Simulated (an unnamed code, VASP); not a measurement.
What r²SCAN cost for CaCdF4

The system is a crystal of composition CaCdF4. A relaxation of cell and atoms at the r²SCAN+rVV10 level (6 atoms, 6×6×6 k mesh) took 27 s in the unnamed code, on 2 threads of an AMD EPYC 7R13 (Zen 3).

Starting cell: 6 atoms, space group F-43m, edges of 4.711 Å, angles of 60°, 12.32 Å³ per atom. Relaxation of cell and atoms, run with the unnamed code. Settings: plane waves to 500 eV with PAW; a 6×6×6 k mesh; no spin polarisation. r²SCAN+rVV10 took 27 s on 2 threads of an AMD EPYC 7R13 (Zen 3). Result: relaxed volume 12.07 Å³/atom, no gap.

The cell is the same as at the start above. Single point, computed with VASP 6.6.1. Settings: plane waves to 600 eV with PAW (Ca_sv, Cd, F); a 6×6×6 k mesh; no spin polarisation; PBEsol. Result: no gap, pressure 0.0 GPa.

The r²SCAN+rVV10 run was launched with:
    dft run input.yaml --threads 2 --pin off --max-ram 29491MiB --backend cpu --events-out ev --progress --plain --runs-dir out

Times are wall-clock times, each measured once on a host shared with other jobs, which makes it rough. The times of the unnamed code are those of a development build of December 2026. The results hold for the settings shown, and need not be converged.
